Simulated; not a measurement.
The cost of calculations on C2H6ClGaO

C2H6ClGaO has 11 atoms, and is taken here as neutral and with spin multiplicity 1. A run at the r²SCAN-D4/def2-SVP level (122 basis functions) finished in 1.9 s, on 2 threads of an Intel Xeon Platinum 8488C (Sapphire Rapids). Every run below took under ten seconds.

Neighbour distances include: Ga–Cl 2.10 Å, Ga–O 2.28 Å, Ga–C 2.04 Å, C–O 1.46 Å. Single points, run with an electronic-structure code. Hardware for each run: 2 threads of an Intel Xeon Platinum 8488C (Sapphire Rapids).

Method     Basis                     Energy (hartree)  HOMO–LUMO gap (eV)  Wall time  Notes
r²SCAN-D4  def2-SVP (122 functions)  −2539.50728       5.53                1.9 s      no search from other starts
HF         STO-3G (48 functions)     −2507.65709       –                   0.34 s

No cost ratio is given, since the runs differ in settings.

The r²SCAN-D4/def2-SVP run was launched with:
    dft run input.yaml --threads 2 --pin off --max-ram 5220MiB --events-out events.jsonl --progress --plain --runs-dir runs

Each time is the wall time of a single run on a shared host, where other jobs can slow it. The program was a development build of December 2026, and later builds may differ in speed. Unless noted, its times include a search for a lower state from other starts. Results belong to these settings; their convergence is not shown here.
